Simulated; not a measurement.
# The cost of calculations on CHBSi

CHBSi has 4 atoms, and is taken here as neutral and with spin multiplicity 1. A run at the CCSD(T)/def2-QZVPP level (214 basis functions) finished in 75 s, on 1 thread of an Arm Neoverse V2. Every run below took under five minutes.

Neighbour distances: B–Si 1.85 Å, B–C 1.34 Å, C–H 1.07 Å. Single points, run with an electronic-structure code. Hardware for each run: 1 thread of an Arm Neoverse V2.

| Method | Basis | Energy (hartree) | Correlation energy (hartree) | Wall time | Notes |
| --- | --- | --- | --- | --- | --- |
| PBE | cc-pVDZ (51 functions) | −352.64653 | – | 1.5 s | unrestricted |
| B97M-V | cc-pVDZ (51 functions) | −352.82562 | – | 18 s | unrestricted |
| r²SCAN | cc-pVDZ (51 functions) | −352.80925 | – | 8.5 s | unrestricted |
| HF | cc-pVDZ (51 functions) | −351.91658 | – | 2.5 s | unrestricted |
| B3LYP | cc-pVDZ (51 functions) | −352.90422 | – | 4.5 s | unrestricted |
| PBE0 | cc-pVDZ (51 functions) | −352.66848 | – | 3.6 s | unrestricted |
| ωB97M-V | cc-pVDZ (51 functions) | −352.82761 | – | 14 s | unrestricted |
| B2PLYP | cc-pVDZ (51 functions) | −352.67737 | – | 15 s | 7 frozen orbitals; unrestricted |
| MP2 | cc-pVDZ (51 functions) | −352.14326 | −0.22668 | 2.9 s | 7 frozen orbitals; unrestricted; also forces |
| RPA@PBE | cc-pVDZ (51 functions) | −352.36360 | −0.51338 | 2.8 s | 7 frozen orbitals; unrestricted |
| CCSD(T) | cc-pVDZ (51 functions) | −352.22785 | −0.34956 | 1.5 s | 7 frozen orbitals |
| CCSD(T) | def2-QZVPP (214 functions) | −352.33401 | −0.42329 | 75 s | 7 frozen orbitals |
| CCSDT(Q) | cc-pVDZ (51 functions) | −352.23287 | −0.35457 | 14 s | 7 frozen orbitals |

On like hardware and at like settings, CCSDT(Q)/cc-pVDZ took about 9.5 times as long as CCSD(T)/cc-pVDZ. ⟨S²⟩ of the unrestricted determinant reaches 1.31, against 0.00 for a pure spin state. CCSDT(Q)/cc-pVDZ lies 5.02 millihartree below CCSD(T)/cc-pVDZ.

The CCSD(T)/def2-QZVPP run was launched with `dft run in.yaml --threads 1 --pin off --events-out ev --progress --plain --max-ram 1843MiB`.

Times are wall-clock times, each measured once on a host shared with other jobs, which makes it rough. The program was a development build of December 2026, and later builds may differ in speed. Unless noted, its times include a search for a lower state from other starts. Results belong to these settings; their convergence is not shown here.
